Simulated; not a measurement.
# BeAs: results and run times by method

BeAs has 2 atoms, and is taken here as neutral and with spin multiplicity 4, which need not be its ground state. A run at the full CI/cc-pVDZ level (41 basis functions) needed 2.7 min, on 1 thread of an Arm Neoverse V2. Every run below took under five minutes.

Neighbour distances: Be–As 2.18 Å. The geometry need not be a minimum. Single points, run with an electronic-structure code. Settings: cc-pVDZ (41 functions).

| Method | Energy (hartree) | Correlation energy (hartree) | Dipole (D) | Wall time | Hardware | Notes |
| --- | --- | --- | --- | --- | --- | --- |
| LDA | −2246.98098 | – | – | 0.69 s | 1 thread, Arm Neoverse V2 | unrestricted |
| PBE | −2250.12577 | – | – | 0.96 s | 1 thread, Arm Neoverse V2 | unrestricted |
| r²SCAN | −2250.47747 | – | 0.13 | 2.6 s | 1 thread, Arm Neoverse V2 | unrestricted; also forces |
| HF | −2248.76858 | – | – | 0.60 s | 1 thread, Arm Neoverse V2 | unrestricted |
| B3LYP | −2250.54185 | – | – | 1.5 s | 1 thread, Arm Neoverse V2 | unrestricted |
| PBE0 | −2250.19994 | – | 0.10 | 1.9 s | 1 thread, Arm Neoverse V2 | unrestricted; also forces |
| r²SCANh | −2250.47374 | – | – | 3.1 s | 1 thread, Arm Neoverse V2 | unrestricted |
| B2PLYP | −2250.05752 | – | – | 2.1 s | 1 thread, Arm Neoverse V2 | 15 frozen orbitals; unrestricted |
| MP2 | −2248.85120 | −0.08704 | – | 1.2 s | 1 thread, Arm Neoverse V2 | 15 frozen orbitals; restricted open-shell; also forces |
| RPA@PBE | −2248.93698 | −0.18658 | – | 1.1 s | 1 thread, Arm Neoverse V2 | 15 frozen orbitals; unrestricted |
| SC-NEVPT2(5,5) | −2248.85128 | – | – | 1.5 s | 1 thread, Arm Neoverse V1 | frozen core; restricted open-shell |
| CCSD(T) | −2248.87641 | −0.10783 | – | 2.4 s | 1 thread, Arm Neoverse V2 | 15 frozen orbitals; unrestricted; also forces |
| CCSDT | −2248.87732 | −0.10874 | – | 3.6 s | 1 thread, Arm Neoverse V1 | 15 frozen orbitals; unrestricted |
| CCSDT(Q) | −2248.87755 | −0.10897 | – | 5.0 s | 1 thread, Arm Neoverse V2 | 15 frozen orbitals; unrestricted |
| full CI | −2248.87726 | – | – | 2.7 min | 1 thread, Arm Neoverse V2 | 15 frozen orbitals; restricted open-shell |

No ratio to PBE is drawn for the higher levels, because of different hardware or settings or searches for a lower state. CCSDT(Q) lies 1.14 millihartree below CCSD(T).

The full CI run was launched with `dft run in.yaml --threads 1 --pin off --events-out ev --progress --plain --max-ram 2393MiB`.

Each time is the wall time of a single run on a shared host, where other jobs can slow it. The times of the program are those of a development build of December 2026. Unless noted, its times include a search for a lower state from other starts. Results belong to these settings; their convergence is not shown here.
